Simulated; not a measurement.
# CH2FGe at 2 levels of theory: results, times and hardware

CH2FGe has 5 atoms, and is taken here with a charge of −1 and with spin multiplicity 1. A run at the r²SCAN-D4/def2-SVPD level (97 basis functions) finished in 1.2 s, on 2 threads of an Intel Xeon Platinum 8375C (Ice Lake).

Neighbour distances: Ge–F 1.90 Å, Ge–C 1.80 Å, C–H 1.12 Å. No bond of normal length joins CHFGe and H, which come within 1.94 Å. Single points, run with an electronic-structure code. Hardware for each run: 2 threads of an Intel Xeon Platinum 8375C (Ice Lake).
- r²SCAN-D4 (def2-SVPD, 97 functions; no search from other starts): 1.2 s; energy −2215.65722 hartree, HOMO–LUMO gap 2.75 eV
- HF (STO-3G, 30 functions): 0.22 s; energy −2187.95681 hartree

No cost ratio is given, since the runs differ in settings.

The r²SCAN-D4/def2-SVPD run was launched with `dft run input.yaml --threads 2 --pin off --max-ram 4350MiB --events-out events.jsonl --progress --plain --runs-dir runs`.

Times are wall-clock times, each measured once on a shared host, where other jobs can slow it. The times of the program are those of a development build of December 2026. Unless noted, its times include a search for a lower state from other starts. Results belong to these settings; their convergence is not shown here.
